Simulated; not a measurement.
# C2H7AlZn at 8 levels of theory: results, times and hardware

C2H7AlZn has 11 atoms, and is taken here as neutral and with spin multiplicity 1. A run at the CCSD(T)/def2-TZVPP level (266 basis functions) needed 3.3 min, on 4 threads of an Arm Neoverse V1. Every run below took under five minutes.

Neighbour distances include: Zn–Al 2.80 Å, Al–C 1.97 Å, C–C 1.53 Å, Al–H 1.60 Å. Single points, run with an electronic-structure code. Each one ran with 4 threads of an Arm Neoverse V1.

| Method | Basis | Energy (hartree) | Correlation energy (hartree) | HOMO–LUMO gap (eV) | Dipole (D) | Wall time | Notes |
| --- | --- | --- | --- | --- | --- | --- | --- |
| PBE-D4 | def2-TZVPP (266 functions) | −2101.75257 | – | 3.34 | 2.17 | 3.3 s | also forces |
| r²SCAN-D4 | def2-TZVPP (266 functions) | −2102.16992 | – | 3.69 | 2.22 | 6.5 s | also forces |
| B3LYP-D4 | def2-TZVPP (266 functions) | −2102.37198 | – | 4.88 | 2.22 | 7.0 s | also forces |
| PBE0-D4 | def2-TZVPP (266 functions) | −2101.80752 | – | 5.20 | – | 4.2 s |  |
| ωB97X-V | def2-TZVPP (266 functions) | −2102.03054 | – | 9.15 | – | 11 s |  |
| B2PLYP | def2-TZVPP (266 functions) | −2101.78933 | – | – | – | 7.5 s | 16 frozen orbitals |
| MP2 | def2-QZVPP (494 functions) | −2100.60848 | −1.01059 | – | – | 30 s | 16 frozen orbitals |
| CCSD(T) | def2-TZVPP (266 functions) | −2100.52520 | −0.97852 | – | – | 3.3 min | 16 frozen orbitals |

With matching settings and hardware, r²SCAN-D4/def2-TZVPP took about 2.0 times as long as PBE-D4/def2-TZVPP, and B3LYP-D4/def2-TZVPP about 2.2 times. No ratio to PBE-D4/def2-TZVPP is drawn for the other higher levels, since the runs differ in settings.

The CCSD(T)/def2-TZVPP run was launched with `dft run in.yaml --threads 4 --pin off --events-out ev --progress --plain --max-ram 10444MiB`.

Times are wall-clock times, each measured once on a host shared with other jobs, which makes it rough. The program was a development build of December 2026, and later builds may differ in speed. Unless noted, its times include a search for a lower state from other starts. Results belong to these settings; their convergence is not shown here.
